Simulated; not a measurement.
# The cost of calculations on Mg3HgSe4

The system is a crystal of composition Mg3HgSe4. A run at the r²SCAN level (8 atoms, 6×6×6 k mesh) took 73 s, on 2 threads of an Arm Neoverse N1. Every run below took under five minutes.

Cell: 8 atoms, space group I-42m, edges of 7.351 Å, angles of 131.8°, 131.8° and 70.5°, 27.03 Å³ per atom. Single points with forces and stress, run with an electronic-structure code. Settings: a 6×6×6 k mesh; no spin polarisation. Each run used 2 threads of an Arm Neoverse N1.

| Method | Basis | Gap (eV) | Pressure (GPa) | Largest force (eV/Å) | Wall time | Notes |
| --- | --- | --- | --- | --- | --- | --- |
| PBE | PAW, 420 eV | 1.56 | 1.3 | 0.036 | 46 s | also bands on a path |
| r²SCAN | PAW, 500 eV | 2.04 | 0.0 | 0.001 | 73 s |  |

No cost ratio is given, since the runs differ in settings.

The r²SCAN run was launched with `dft run input.yaml --threads 2 --pin off --max-ram 3686MiB --backend cpu --events-out ev --progress --plain --runs-dir out`.

Each time is the wall time of a single run on a host shared with other jobs, which makes it rough. The program was a development build of December 2026, and later builds may differ in speed. Gaps are read on the k mesh, which can miss the band edges. Results belong to these settings; their convergence is not shown here.
